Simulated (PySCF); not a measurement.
# C5H16P2Si: results and run times by method

C5H16P2Si (SMILES C[SiH](C)P(C)CCP) has 24 atoms, and is taken here as neutral and with spin multiplicity 1. An NMR calculation at the PBE0/pcSseg-1 level (237 basis functions) finished in 63 s in PySCF, on 1 thread of an Intel Xeon Platinum 8375C (Ice Lake). Every run below took under five minutes.

Neighbour distances include: Si–P 2.26 Å, C–P 1.85 to 1.86 Å, Si–C 1.90 Å, C–C 1.52 Å. NMR calculation with field gradients, run with PySCF 2.14.0 (with in-house routines). Settings: pcSseg-1 (237 functions); density fitting. PBE0 took 63 s on 1 thread of an Intel Xeon Platinum 8375C (Ice Lake). Result: mean C shielding 176.9 ppm, mean H shielding 30.35 ppm, HOMO–LUMO gap 6.28 eV.

Another geometry was used too. Neighbour distances include: Si–P 2.26 Å, C–P 1.85 to 1.87 Å, Si–C 1.90 Å, C–C 1.52 Å. Single point, run with PySCF 2.14.0 (with in-house routines). Settings: ma-def2-SVP (236 functions); density fitting. M06-2X took 55 s on 1 thread of an Intel Xeon Platinum 8488C (Sapphire Rapids). Result: energy −1171.76299 hartree, HOMO–LUMO gap 7.67 eV, dipole 1.42 D.

Each time is the wall time of a single run on a host shared with other jobs, which makes it rough. The results hold for the settings shown, and need not be converged.
